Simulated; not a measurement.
CH5B2I: results and run times by method

CH5B2I has 9 atoms, and is taken here as neutral and with spin multiplicity 1. A run at the CCSD(T)/def2-TZVPP level (213 basis functions) needed 44 s, on 2 threads of an Intel Xeon 6975P-C (Granite Rapids). Every run below took under a minute.

Neighbour distances include: B–I 2.22 to 2.66 Å, B–C 1.54 Å, B–B 1.62 Å, C–H 1.09 to 1.10 Å. Single points, computed with an electronic-structure code. Each one ran with 2 threads of an Intel Xeon 6975P-C (Granite Rapids).

Method     Basis                       Energy (hartree)  Correlation energy (hartree)  HOMO–LUMO gap (eV)  Dipole (D)  Wall time  Notes
LDA        def2-TZVPP (213 functions)  −387.16120        –                             4.06                –           0.95 s     core potential
revPBE-D4  def2-TZVPP (213 functions)  −388.58377        –                             4.16                –           1.6 s      core potential
B97M-V     def2-TZVPP (213 functions)  −388.56091        –                             4.69                –           6.0 s      core potential
r²SCAN-D4  def2-TZVPP (213 functions)  −388.60598        –                             4.66                1.99        3.0 s      core potential; also forces
HSE06-D4   def2-TZVPP (213 functions)  −388.43519        –                             5.35                –           2.5 s      core potential
PBE0-D4    def2-TZVPP (213 functions)  −388.44363        –                             6.13                –           2.2 s      core potential
ωB97X-V    def2-TZVPP (213 functions)  −388.51307        –                             10.48               –           6.0 s      core potential
B2PLYP     def2-TZVPP (213 functions)  −388.28599        –                             –                   –           4.5 s      7 frozen orbitals; core potential
MP2        def2-QZVPP (403 functions)  −387.91356        −1.07277                      –                   –           16 s       7 frozen orbitals; core potential
RPA@PBE    def2-TZVPP (213 functions)  −388.09653        −1.30288                      –                   –           6.0 s      7 frozen orbitals; core potential
CCSD(T)    def2-TZVPP (213 functions)  −387.74675        −0.91131                      –                   –           44 s       7 frozen orbitals; core potential
CCSDT      STO-3G (47 functions)       −6939.92945       −0.17411                      –                   –           1.8 s      21 frozen orbitals

On like hardware and at like settings, B2PLYP/def2-TZVPP took about 2.7 times as long as revPBE-D4/def2-TZVPP, RPA@PBE/def2-TZVPP about 3.6 times and CCSD(T)/def2-TZVPP about 27 times. No ratio to revPBE-D4/def2-TZVPP is drawn for r²SCAN-D4/def2-TZVPP, MP2/def2-QZVPP or CCSDT/STO-3G, since the runs differ in settings.

The CCSD(T)/def2-TZVPP run was launched with:
    dft run in.yaml --threads 2 --pin off --events-out ev --progress --plain --max-ram 4352MiB

Each time is the wall time of a single run on a shared host, where other jobs can slow it. The times of the program are those of a development build of December 2026. Unless noted, its times include a search for a lower state from other starts. The results hold for the settings shown, and need not be converged.
